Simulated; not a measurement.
# What HF and r²SCAN cost for C4H2Be

C4H2Be has 7 atoms, and is taken here as neutral and with spin multiplicity 1. A run at the r²SCAN-D4/def2-SVP level (75 basis functions) finished in 1.9 s, on 2 threads of an Intel Xeon at 2.5 GHz (Skylake/Cascade Lake).

Neighbour distances: C–C 1.23 to 1.37 Å, Be–C 1.82 to 2.08 Å, C–H 1.06 Å, Be–H 1.27 Å. Single points, computed with an electronic-structure code. Each run used 2 threads of an Intel Xeon at 2.5 GHz (Skylake/Cascade Lake).
- r²SCAN-D4 (def2-SVP, 75 functions; no search from other starts): 1.9 s; energy −167.92422 hartree, HOMO–LUMO gap 3.33 eV
- HF (STO-3G, 27 functions): 0.26 s; energy −164.95812 hartree

No cost ratio is given, since the runs differ in settings.

The r²SCAN-D4/def2-SVP run was launched with `dft run input.yaml --threads 2 --pin off --max-ram 4350MiB --events-out events.jsonl --progress --plain --runs-dir runs`.

Each time is the wall time of a single run on a shared host, where other jobs can slow it. The times of the program are those of a development build of December 2026. Unless noted, its times include a search for a lower state from other starts. Results belong to these settings; their convergence is not shown here.
